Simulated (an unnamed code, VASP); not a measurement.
# How long does r²SCAN take for AuSi16?

The system is a supercell of composition AuSi16. A relaxation of the atoms at the r²SCAN level (17 atoms, 2×2×2 k mesh) needed 45 s in the unnamed code, on 4 threads of an AMD EPYC 9R45 (Zen 5).

Starting cell: 17 atoms, edges of 7.679 Å, angles of 60°, 18.84 Å³ per atom. Relaxation of the atoms, run with the unnamed code. Settings: plane waves to 500 eV with PAW (an earlier set); a 2×2×2 k mesh; spin-polarised. r²SCAN took 45 s on 4 threads of an AMD EPYC 9R45 (Zen 5). Result: no gap.

Starting cell: 17 atoms, edges of 7.679 Å, angles of 60°, 18.84 Å³ per atom. Its atoms' positions may differ from those above. Relaxation of the atoms, run with VASP 6.6.1. Further output: populations. Settings: plane waves to 520 eV with PAW (Au, Si); a 2×2×2 k mesh; spin-polarised; LDA. Result: no gap.

The r²SCAN run was launched with `dft run input.yaml --threads 4 --pin off --max-ram 10240MiB --backend cpu --events-out ev --progress --plain --runs-dir out`.

Times are wall-clock times, each measured once on a host shared with other jobs, which makes it rough. The unnamed code was a development build of December 2026, and later builds may differ in speed. The 2×2×2 mesh is coarse, and a denser one would cost more. Some runs may not have reached the lowest state. Results belong to these settings; their convergence is not shown here.
